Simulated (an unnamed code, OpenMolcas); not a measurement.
# How long does ωB97X take for C4H6?

C4H6 (SMILES C=C1CC1) has 10 atoms, and is taken here as neutral and with spin multiplicity 3, which need not be its ground state. A run at the ωB97X/def2-TZVPD level (202 basis functions) finished in 65 s in the unnamed code, on 1 thread of an Arm Neoverse V1.

Neighbour distances: C–C 1.31 to 1.53 Å, C–H 1.08 to 1.09 Å. Single point, computed with the unnamed code. Settings: def2-TZVPD (202 functions); unrestricted. ωB97X took 65 s on 1 thread of an Arm Neoverse V1. Result: energy −155.81290 hartree.

The geometry is the same as above. Single point, computed with OpenMolcas 26.06. Settings: cc-pVTZ (204 functions); unrestricted; RICD fitting; revPBE. Result: energy −155.81235 hartree, dipole 0.29 D.

The ωB97X/def2-TZVPD run was launched with `dft run job.yaml --threads 1 --pin off --max-ram 3480MiB --events-out events.jsonl --progress --plain --runs-dir runs`.

Each time is the wall time of a single run on a host shared with other jobs, which makes it rough. The times of the unnamed code are those of a development build of December 2026. Unless noted, its times include a search for a lower state from other starts. The results hold for the settings shown, and need not be converged.
